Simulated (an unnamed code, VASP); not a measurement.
# Au3Cd5 at 2 levels of theory: results, times and hardware

The system is a crystal of composition Au3Cd5. A relaxation of cell and atoms at the r²SCAN level (16 atoms, 5×5×5 k mesh) took 4.5 min in the unnamed code, on 6 threads of an Arm Neoverse N1.

Starting cell: 16 atoms, space group I4/mcm, edges of 8.044 Å, angles of 96.4°, 96.4° and 141.1°, 19.25 Å³ per atom. Relaxation of cell and atoms, computed with the unnamed code. Settings: plane waves to 500 eV with PAW (an earlier set); a 5×5×5 k mesh; no spin polarisation. r²SCAN took 4.5 min on 6 threads of an Arm Neoverse N1. Result: relaxed volume 19.80 Å³/atom, no gap.

Another cell: 16 atoms, space group I4/mcm, edges of 8.135 Å, angles of 96.4°, 96.4° and 141.1°, 19.91 Å³ per atom. Single point with forces, stress and fields on a grid, run with VASP 6.6.1. Settings: plane waves to 520 eV with PAW (Au, Cd); a 7×7×7 k mesh; no spin polarisation; r²SCAN on one NVIDIA H100 GPU and 1 MPI rank on an AMD EPYC 7R13 (Zen 3). Result: no gap, pressure −0.1 GPa, largest force 0.134 eV/Å.

Starting cell: 16 atoms, space group I4/mcm, edges of 8.112 Å, angles of 96.5°, 96.5° and 140.6°, 19.92 Å³ per atom. Relaxation of cell and atoms, computed with the unnamed code. Settings: plane waves to 420 eV with PAW; an 8×8×8 k mesh; no spin polarisation. PBE took 5.6 min on 4 threads of an Arm Neoverse V1. Result: relaxed volume 20.47 Å³/atom, no gap.

The r²SCAN (unnamed code) run was launched with `dft run input.yaml --threads 6 --pin off --max-ram 14336MiB --backend cpu --events-out ev --progress --plain --runs-dir out`.

Each time is the wall time of a single run on a shared host, where other jobs can slow it. The times of the unnamed code are those of a development build of December 2026. Results belong to these settings; their convergence is not shown here.
